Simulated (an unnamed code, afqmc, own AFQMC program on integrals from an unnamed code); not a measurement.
# GeH4F: results and run times by method

GeH4F has 6 atoms, and is taken here as neutral and with spin multiplicity 2.

Neighbour distances: Ge–H 1.53 Å. No bond of normal length joins GeH4 and F, which come within 1.25 Å. The geometry need not be a minimum. Single points, computed with the unnamed code.

| Method | Basis | Energy (hartree) | Correlation energy (hartree) | Dipole (D) | Wall time | Hardware | Notes |
| --- | --- | --- | --- | --- | --- | --- | --- |
| PBE | cc-pVDZ (61 functions) | −2178.69267 | – | – | 1.1 s | 1 thread, AMD EPYC 7R13 (Zen 3) | unrestricted |
| r²SCAN | cc-pVDZ (61 functions) | −2179.05890 | – | 2.50 | 3.1 s | 1 thread, AMD EPYC 7R13 (Zen 3) | unrestricted; also forces |
| HF | cc-pVDZ (61 functions) | −2176.99224 | – | – | 0.98 s | 1 thread, AMD EPYC 7R13 (Zen 3) | unrestricted |
| B3LYP | cc-pVDZ (61 functions) | −2179.16272 | – | – | 1.7 s | 1 thread, AMD EPYC 7R13 (Zen 3) | unrestricted |
| r²SCANh | cc-pVDZ (61 functions) | −2179.04525 | – | – | 3.1 s | 1 thread, AMD EPYC 7R13 (Zen 3) | unrestricted |
| ωB97M-V | cc-pVDZ (61 functions) | −2178.94340 | – | 2.39 | 7.5 s | 1 thread, AMD EPYC 7R13 (Zen 3) | unrestricted; also forces |
| B2PLYP | cc-pVDZ (61 functions) | −2178.60507 | – | – | 2.1 s | 1 thread, AMD EPYC 7R13 (Zen 3) | 15 frozen orbitals; unrestricted |
| RPA@PBE | cc-pVDZ (61 functions) | −2177.47678 | −0.52529 | – | 1.7 s | 1 thread, AMD EPYC 7R13 (Zen 3) | 15 frozen orbitals; unrestricted |
| MRCISD+Q(3,3) | cc-pVDZ (61 functions) | −2177.32116 | – | – | 3.0 s | 1 × NVIDIA H100 + 2 threads, AMD EPYC 7R13 (Zen 3) | frozen core; restricted open-shell |
| CCSD(T) | cc-pVDZ (61 functions) | −2177.32488 | −0.33264 | – | 11 s | 1 thread, AMD EPYC 7R13 (Zen 3) | 15 frozen orbitals; unrestricted; also forces |
| CCSD(T) | def2-QZVPP (266 functions) | −2177.57635 | −0.46148 | – | 16 s | 1 × NVIDIA H100 + 1 thread, AMD EPYC 7R13 (Zen 3) | 15 frozen orbitals; unrestricted |
| CCSDT(Q) | cc-pVDZ (61 functions) | −2177.32636 | −0.33412 | – | 10 s | 1 × NVIDIA H100 + 2 threads, AMD EPYC 7R13 (Zen 3) | 15 frozen orbitals; unrestricted |

No ratio to PBE/cc-pVDZ is drawn for the higher levels, because of different hardware or settings or searches for a lower state. CCSDT(Q)/cc-pVDZ lies 1.48 millihartree below CCSD(T)/cc-pVDZ.

The geometry is the same as above. Single point, computed with afqmc (an in-house AFQMC program). Settings: cc-pVTZ (129 functions); unrestricted; 15 correlated electrons; integrals made beforehand. AFQMC/CISD (phaseless, with the CISD trial state; statistical error 0.20 millihartree) result: energy −2177.53069 hartree.

The AFQMC/CISD/cc-pVTZ run was launched with `afqmc ham --method phaseless --trial cisd --walkers 600 --populations 10 --least-time 60 --time-step 0.005 --steps-per-block 50 --equilibration-blocks 28 --max-blocks 4000 --target-error 0.00023 --factor-cut 1e-05 --start spin_pure --seed 8992 --release-times 0.24,0.51,0.99,1.5 --release-step 0.03 --release-every 4 --taylor-order 6`.

Times are wall-clock times, each measured once on a host shared with other jobs, which makes it rough. Other jobs may have used the GPU too. The times of the unnamed code are those of a development build of December 2026. Unless noted, its times include a search for a lower state from other starts. Results belong to these settings; their convergence is not shown here.
